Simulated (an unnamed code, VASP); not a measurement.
# The cost of calculations on Cu4Br3Cl

The system is an interface cell of composition Cu4Br3Cl. A run at the HSE06 level (8 atoms, 4×4×1 k mesh) finished in 20 s in the unnamed code, on 7 threads of an Arm Neoverse V2.

Cell: 8 atoms, edges of 3.740, 3.740 and 11.703 Å, angles of 90°. Single point with forces, populations and analysis of states, run with the unnamed code. Settings: plane waves to 420 eV with PAW; a 4×4×1 k mesh; no spin polarisation. HSE06 took 20 s on 7 threads of an Arm Neoverse V2. Result: gap 2.26 eV, largest force 0.076 eV/Å.

The cell is the same as above. Single point with forces and stress, computed with VASP 6.6.1. Settings: plane waves to 520 eV with PAW (Br, Cl, Cu); a 6×6×2 k mesh; no spin polarisation; PBEsol. Result: gap 0.46 eV, largest force 0.015 eV/Å.

The HSE06 run was launched with `dft run in.yaml --threads 7 --pin off --max-ram 13300MiB --runs-dir r --events-out ev --progress --plain`.

Each time is the wall time of a single run on a shared host, where other jobs can slow it. The times of the unnamed code are those of a development build of December 2026. Gaps lie between the cell's highest filled and lowest empty level on the k mesh. Results belong to these settings; their convergence is not shown here.
